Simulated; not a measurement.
# The cost of calculations on PbI2

PbI2 has 3 atoms, and is taken here as neutral and with spin multiplicity 3, which need not be its ground state. A run at the PBE0-D4/def2-TZVP level (150 basis functions) needed 1.8 s, on 4 threads of an Intel Xeon Platinum 8581C (Emerald Rapids). Every run below took under ten seconds.

Neighbour distances: Pb–I 2.89 Å, I–I 3.33 Å. Single points, computed with an electronic-structure code. Settings: def2-TZVP (150 functions); unrestricted; no search from other starts; core potential. Each run used 4 threads of an Intel Xeon Platinum 8581C (Emerald Rapids).
- PBE-D4 (started from an earlier run): 1.1 s; energy −788.35869 hartree
- r²SCAN-D4 (started from an earlier run): 2.1 s; energy −788.66915 hartree
- PBE0-D4: 1.8 s; energy −788.37452 hartree

No ratio to PBE-D4 is drawn for r²SCAN-D4 or PBE0-D4, because of different settings or a start from an earlier run.

The PBE0-D4 run was launched with `dft run in.yaml --threads 4 --pin off --events-out ev --progress --plain --max-ram 3916MiB`.

Each time is the wall time of a single run on a host shared with other jobs, which makes it rough. The times of the program are those of a development build of December 2026. Results belong to these settings; their convergence is not shown here.
